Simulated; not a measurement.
# What PBE and HSE06 cost for LaSe

The system is a crystal of composition LaSe. A run at the HSE06 level (4 atoms, 6×6×4 k mesh) took 91 s, on 2 threads of an Arm Neoverse V2. Every run below took under five minutes.

Cell: 4 atoms, space group P6_3/mmc, edges of 4.234, 4.234 and 7.372 Å, angles of 90°, 90° and 120°, 28.62 Å³ per atom. Single points with forces, stress, populations and fields on a grid, run with an electronic-structure code. Settings: no spin polarisation. Each one ran with 2 threads of an Arm Neoverse V2.

| Method | Basis | k mesh | Gap (eV) | Pressure (GPa) | Wall time | Notes |
| --- | --- | --- | --- | --- | --- | --- |
| PBE | PAW, 420 eV | 10×10×6 | none | 0.0 | 31 s | also bands on a path, DOS and Bader charges |
| r²SCAN | PAW, 500 eV | 10×10×6 | none | 0.1 | 18 s |  |
| HSE06 | PAW, 420 eV | 6×6×4 | none | −0.9 | 91 s |  |

No ratio to PBE is drawn for r²SCAN or HSE06, since the runs differ in settings.

The HSE06 run was launched with `dft run input.yaml --threads 2 --pin off --max-ram 2662MiB --backend cpu --events-out ev --progress --plain --runs-dir out`.

Times are wall-clock times, each measured once on a host shared with other jobs, which makes it rough. The program was a development build of December 2026, and later builds may differ in speed. Results belong to these settings; their convergence is not shown here.
